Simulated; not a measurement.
# The cost of calculations on Mg2Cd3Se5

The system is a crystal of composition Mg2Cd3Se5. A run at the r²SCAN level (10 atoms, 12×12×12 k mesh) took 15 min, on 4 threads of an Intel Xeon at 2.5 GHz (Skylake/Cascade Lake).

Cell: 10 atoms, space group R-3m, edges of 16.476 Å, angles of 13.9°, 22.57 Å³ per atom. Single points with forces, stress, bands on a path, DOS, Bader charges and populations, run with an electronic-structure code. Settings: a 12×12×12 k mesh; no spin polarisation. Hardware for each run: 4 threads of an Intel Xeon at 2.5 GHz (Skylake/Cascade Lake).

| Method | Basis | Gap (eV) | Pressure (GPa) | Largest force (eV/Å) | Wall time | Notes |
| --- | --- | --- | --- | --- | --- | --- |
| LDA | PAW, 420 eV | 0.10 | −5.0 | 0.194 | 8.1 min | also fields on a grid |
| PBE | PAW, 420 eV | 0.31 | 0.0 | 0.004 | 7.4 min |  |
| r²SCAN | PAW, 500 eV | 0.82 | −1.6 | 0.056 | 15 min | also fields on a grid |

No ratio to PBE is drawn for r²SCAN, since the runs differ in settings.

The r²SCAN run was launched with `dft run input.yaml --threads 4 --pin off --max-ram 8192MiB --backend cpu --events-out ev --progress --plain --runs-dir out`.

Times are wall-clock times, each measured once on a shared host, where other jobs can slow it. The program was a development build of December 2026, and later builds may differ in speed. Gaps are read on the k mesh, which can miss the band edges. Results belong to these settings; their convergence is not shown here.
